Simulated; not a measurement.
# CuBSiHO at 2 levels of theory: results, times and hardware

CuBSiHO (SMILES O=B[Si][CuH-]) has 5 atoms, and is taken here with a charge of −1 and with spin multiplicity 1. A run at the r²SCAN-D4/def2-SVPD level (109 basis functions) needed 2.9 s, on 2 threads of an Intel Xeon Platinum 8375C (Ice Lake).

Neighbour distances: Cu–Si 2.24 Å, B–Si 1.88 Å, B–O 1.21 Å, Cu–H 1.60 Å. Single points, run with an electronic-structure code. Hardware for each run: 2 threads of an Intel Xeon Platinum 8375C (Ice Lake).

| Method | Basis | Energy (hartree) | Wall time | Notes |
| --- | --- | --- | --- | --- |
| r²SCAN-D4 | def2-SVPD (109 functions) | −2030.23972 | 2.9 s | no search from other starts |
| HF | STO-3G (38 functions) | −2004.60573 | 1.6 s |  |

No cost ratio is given, since the runs differ in settings.

The r²SCAN-D4/def2-SVPD run was launched with `dft run input.yaml --threads 2 --pin off --max-ram 4350MiB --events-out events.jsonl --progress --plain --runs-dir runs`.

Each time is the wall time of a single run on a shared host, where other jobs can slow it. The times of the program are those of a development build of December 2026. Unless noted, its times include a search for a lower state from other starts. Results belong to these settings; their convergence is not shown here.
